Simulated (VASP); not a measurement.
# RaAg: results and run times by method

The system is a crystal of composition RaAg. A run at the r²SCAN level (2 atoms, 8×8×8 k mesh) finished in 2.0 min in VASP, with 1 MPI rank on an Intel Xeon. Every run below took under five minutes.

Cell: 2 atoms, space group P4/mmm, edges of 3.956, 3.956 and 5.185 Å, angles of 90°, 40.57 Å³ per atom. Single points with forces and stress, run with VASP 6.6.1. Settings: plane waves to 500 eV with PAW (Ag, Ra_sv); a 6×6×4 k mesh; no spin polarisation. Hardware for each run: 1 MPI rank on an Intel Xeon.

| Method | Gap (eV) | Pressure (GPa) | Wall time |
| --- | --- | --- | --- |
| PBE | none | −0.9 | 29 s |
| PBEsol | none | −2.5 | 23 s |

Another cell: 2 atoms, space group Pm-3m, edges of 4.216, 4.216 and 4.224 Å, angles of 90°, 37.54 Å³ per atom. Single point with forces and stress, computed with VASP 6.6.1. Settings: plane waves to 550 eV with PAW (Ag, Ra_sv); an 8×8×8 k mesh; no spin polarisation. r²SCAN took 2.0 min with 1 MPI rank on an Intel Xeon. Result: no gap, pressure 0.0 GPa.

The time of r²SCAN includes a first step with PBE, which took 30 s.

Each step of the r²SCAN run was launched with `mpirun -np 1 vasp_std > vasp.out`.

Times are wall-clock times, each measured once on a host shared with other jobs, which makes it rough. The results hold for the settings shown, and need not be converged.
